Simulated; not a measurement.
# CH4GeZn: results and run times by method

CH4GeZn has 7 atoms, and is taken here as neutral and with spin multiplicity 3, which need not be its ground state. A run at the PBE0/def2-TZVPD level (178 basis functions) finished in 8.1 s, on 2 threads of an Arm Neoverse V2. Every run below took under ten seconds.

Neighbour distances: Zn–Ge 2.44 Å, Ge–C 2.04 Å, Ge–H 1.62 Å, C–H 1.09 to 1.10 Å. Single point, run with an electronic-structure code. Settings: def2-TZVPD (178 functions); unrestricted. PBE0 took 8.1 s on 2 threads of an Arm Neoverse V2. Result: energy −3896.27988 hartree.

Another geometry was used too. Neighbour distances: Zn–Ge 2.37 Å, Ge–C 2.03 Å, Ge–H 1.63 Å, C–H 1.09 Å. Single point, run with an electronic-structure code. Settings: def2-SVP (97 functions); unrestricted; no search from other starts. r²SCAN-D4 took 3.3 s on 2 threads of an Arm Neoverse V2. Result: energy −3896.22044 hartree.

The PBE0/def2-TZVPD run was launched with `dft run input.yaml --threads 2 --pin off --max-ram 4350MiB --events-out events.jsonl --progress --plain --runs-dir runs`.

Each time is the wall time of a single run on a host shared with other jobs, which makes it rough. The program was a development build of December 2026, and later builds may differ in speed. Unless noted, its times include a search for a lower state from other starts. Results belong to these settings; their convergence is not shown here.
